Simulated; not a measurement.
# The cost of calculations on C4H11GeP

C4H11GeP (SMILES C=CC[CH2][GeH2][PH2]) has 17 atoms, and is taken here as neutral and with spin multiplicity 1. A run at the CCSD(T)/def2-SVP level (161 basis functions) finished in 12 s, on 4 threads of an Intel Xeon 6975P-C (Granite Rapids).

Neighbour distances include: Ge–P 2.33 Å, Ge–C 1.97 Å, C–C 1.34 to 1.53 Å, Ge–H 1.54 Å. Single points, run with an electronic-structure code. Each one ran with 4 threads of an Intel Xeon 6975P-C (Granite Rapids).

| Method | Basis | Energy (hartree) | Correlation energy (hartree) | Wall time | Notes |
| --- | --- | --- | --- | --- | --- |
| MP2 | def2-TZVPP (368 functions) | −2575.12571 | −1.09658 | 6.9 s | 18 frozen orbitals |
| CCSD(T) | def2-SVP (161 functions) | −2574.49628 | −1.02062 | 12 s | 18 frozen orbitals |

No ratio is drawn from the two times, since the runs differ in settings.

Another geometry was used too. Neighbour distances include: Ge–P 2.30 Å, Ge–C 2.00 Å, C–C 1.32 to 1.53 Å, Ge–H 1.51 Å. Single point, run with an electronic-structure code. Settings: def2-SVP (161 functions); no search from other starts. r²SCAN-D4 took 1.2 s on 4 threads of an Intel Xeon 6975P-C (Granite Rapids). Result: energy −2576.75958 hartree.

The CCSD(T)/def2-SVP run was launched with `dft run input.yaml --threads 4 --pin off --max-ram 7830MiB --events-out events.jsonl --progress --plain --runs-dir runs`.

Each time is the wall time of a single run on a shared host, where other jobs can slow it. The times of the program are those of a development build of December 2026. Unless noted, its times include a search for a lower state from other starts. Results belong to these settings; their convergence is not shown here.
